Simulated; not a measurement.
# How long does CCSD(T) take for CH2F2GaSi?

CH2F2GaSi (SMILES F[Si+](F)[CH2][Ga]) has 7 atoms, and is taken here with a charge of +1 and with spin multiplicity 1. A run at the CCSD(T)/def2-SVP level (102 basis functions) finished in 12 s, on 2 threads of an Intel Xeon Platinum 8375C (Ice Lake).

Neighbour distances: Ga–C 2.37 Å, Si–F 1.58 Å, Si–C 1.74 Å, C–H 1.10 Å. Single points, run with an electronic-structure code. Each one ran with 2 threads of an Intel Xeon Platinum 8375C (Ice Lake).
- PBE0 (def2-TZVPD, 232 functions; also forces): 12 s; energy −2452.68621 hartree, HOMO–LUMO gap 5.22 eV
- MP2 (def2-TZVPP, 211 functions; 17 frozen orbitals): 7.2 s; energy −2451.03317 hartree, correlation energy −0.95788 hartree
- CCSD(T) (def2-SVP, 102 functions; 17 frozen orbitals): 12 s; energy −2450.21786 hartree, correlation energy −0.81173 hartree

No ratio to PBE0/def2-TZVPD is drawn for MP2/def2-TZVPP or CCSD(T)/def2-SVP, since the runs differ in settings.

The CCSD(T)/def2-SVP run was launched with `dft run input.yaml --threads 2 --pin off --max-ram 4350MiB --events-out events.jsonl --progress --plain --runs-dir runs`.

Each time is the wall time of a single run on a host shared with other jobs, which makes it rough. The times of the program are those of a development build of December 2026. Unless noted, its times include a search for a lower state from other starts. The results hold for the settings shown, and need not be converged.
